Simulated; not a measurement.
# What PBE and HSE06 cost for SrPbSe2

The system is a crystal of composition SrPbSe2. A run at the HSE06 level (4 atoms, 4×4×4 k mesh) took 38 s, on 4 threads of an Arm Neoverse V1. Every run below took under a minute.

Cell: 4 atoms, space group R-3m, edges of 7.652 Å, angles of 33.5°, 30.36 Å³ per atom. Single points with forces and stress, computed with an electronic-structure code. Settings: plane waves to 420 eV with PAW; no spin polarisation. Each run used 4 threads of an Arm Neoverse V1.
- PBE (6×6×6 mesh; also fields on a grid): 3.7 s; gap 1.48 eV, pressure 0.7 GPa, largest force 0.034 eV/Å
- HSE06 (4×4×4 mesh): 38 s; gap 2.11 eV, pressure −0.1 GPa, largest force 0.019 eV/Å

No cost ratio is given, since the runs differ in settings.

The HSE06 run was launched with `dft run input.yaml --threads 4 --pin off --max-ram 3686MiB --backend cpu --events-out ev --progress --plain --runs-dir out`.

Each time is the wall time of a single run on a shared host, where other jobs can slow it. The program was a development build of December 2026, and later builds may differ in speed. Gaps are read on the k mesh, which can miss the band edges. Results belong to these settings; their convergence is not shown here.
